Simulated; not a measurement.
# How long does CCSD(T) take for C4H5BrOSi?

C4H5BrOSi (SMILES [SiH3]c1ccoc1Br) has 12 atoms, and is taken here as neutral and with spin multiplicity 1. A run at the CCSD(T)/def2-SVP level (145 basis functions) took 96 s, on 2 threads of an Intel Xeon at 2.5 GHz (Skylake/Cascade Lake). Every run below took under five minutes.

Neighbour distances include: C–Br 1.87 Å, Si–C 1.87 Å, C–O 1.36 to 1.37 Å, C–C 1.37 to 1.45 Å. Single points, computed with an electronic-structure code. Hardware for each run: 2 threads of an Intel Xeon at 2.5 GHz (Skylake/Cascade Lake).
- MP2 (def2-TZVPP, 315 functions; 19 frozen orbitals): 43 s; energy −3091.91331 hartree, correlation energy −1.26638 hartree
- CCSD(T) (def2-SVP, 145 functions; 19 frozen orbitals): 96 s; energy −3091.08356 hartree, correlation energy −1.11502 hartree

No cost ratio is given, since the runs differ in settings.

Another geometry was used too. Neighbour distances include: C–Br 1.86 Å, Si–C 1.87 Å, C–O 1.34 to 1.35 Å, C–C 1.36 to 1.43 Å. Single point, computed with an electronic-structure code. Settings: def2-SVP (145 functions); no search from other starts. r²SCAN-D4 took 6.0 s on 2 threads of an Intel Xeon at 2.5 GHz (Skylake/Cascade Lake). Result: energy −3093.53826 hartree, HOMO–LUMO gap 4.75 eV.

The CCSD(T)/def2-SVP run was launched with `dft run input.yaml --threads 2 --pin off --max-ram 5220MiB --events-out events.jsonl --progress --plain --runs-dir runs`.

Each time is the wall time of a single run on a shared host, where other jobs can slow it. The times of the program are those of a development build of December 2026. Unless noted, its times include a search for a lower state from other starts. Results belong to these settings; their convergence is not shown here.
